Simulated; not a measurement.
# The cost of calculations on C4H6OSeSi

C4H6OSeSi (SMILES C=C1[SiH2]OC=C[Se]1) has 13 atoms, and is taken here as neutral and with spin multiplicity 1. A run at the CCSD(T)/def2-SVP level (150 basis functions) needed 42 s, on 4 threads of an Arm Neoverse V1.

Neighbour distances include: C–Se 1.91 to 1.92 Å, Si–O 1.69 Å, Si–C 1.87 Å, C–O 1.36 Å. Single points, run with an electronic-structure code. Hardware for each run: 4 threads of an Arm Neoverse V1.
- MP2 (def2-TZVPP, 329 functions; 19 frozen orbitals): 13 s; energy −2919.95032 hartree, correlation energy −1.25442 hartree
- CCSD(T) (def2-SVP, 150 functions; 19 frozen orbitals): 42 s; energy −2919.14196 hartree, correlation energy −1.11680 hartree

No ratio is drawn from the two times, since the runs differ in settings.

Another geometry was used too. Neighbour distances include: C–Se 1.89 to 1.92 Å, Si–O 1.63 Å, Si–C 1.89 Å, C–O 1.34 Å. Single point, run with an electronic-structure code. Settings: def2-SVP (150 functions); no search from other starts. r²SCAN-D4 took 2.3 s on 4 threads of an Arm Neoverse V1. Result: energy −2921.57141 hartree.

The CCSD(T)/def2-SVP run was launched with `dft run input.yaml --threads 4 --pin off --max-ram 7830MiB --events-out events.jsonl --progress --plain --runs-dir runs`.

Times are wall-clock times, each measured once on a shared host, where other jobs can slow it. The program was a development build of December 2026, and later builds may differ in speed. Unless noted, its times include a search for a lower state from other starts. The results hold for the settings shown, and need not be converged.
